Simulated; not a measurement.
# Timings for GaGeSiH4Cl: HF and r²SCAN

GaGeSiH4Cl has 8 atoms, and is taken here as neutral and with spin multiplicity 1. A run at the r²SCAN-D4/def2-SVP level (120 basis functions) finished in 2.9 s, on 2 threads of an Intel Xeon Platinum 8259CL (Cascade Lake).

Neighbour distances include: Ga–Ge 2.48 Å, Ga–Cl 2.37 Å, Ge–Si 2.47 Å, Si–Cl 2.25 Å. Single points, run with an electronic-structure code. Each run used 2 threads of an Intel Xeon Platinum 8259CL (Cascade Lake).

| Method | Basis | Energy (hartree) | HOMO–LUMO gap (eV) | Wall time | Notes |
| --- | --- | --- | --- | --- | --- |
| r²SCAN-D4 | def2-SVP (120 functions) | −4753.17082 | 3.40 | 2.9 s | no search from other starts |
| HF | STO-3G (58 functions) | −4695.13661 | – | 1.6 s |  |

No cost ratio is given, since the runs differ in settings.

The r²SCAN-D4/def2-SVP run was launched with `dft run input.yaml --threads 2 --pin off --max-ram 4350MiB --events-out events.jsonl --progress --plain --runs-dir runs`.

Times are wall-clock times, each measured once on a shared host, where other jobs can slow it. The program was a development build of December 2026, and later builds may differ in speed. Unless noted, its times include a search for a lower state from other starts. The results hold for the settings shown, and need not be converged.
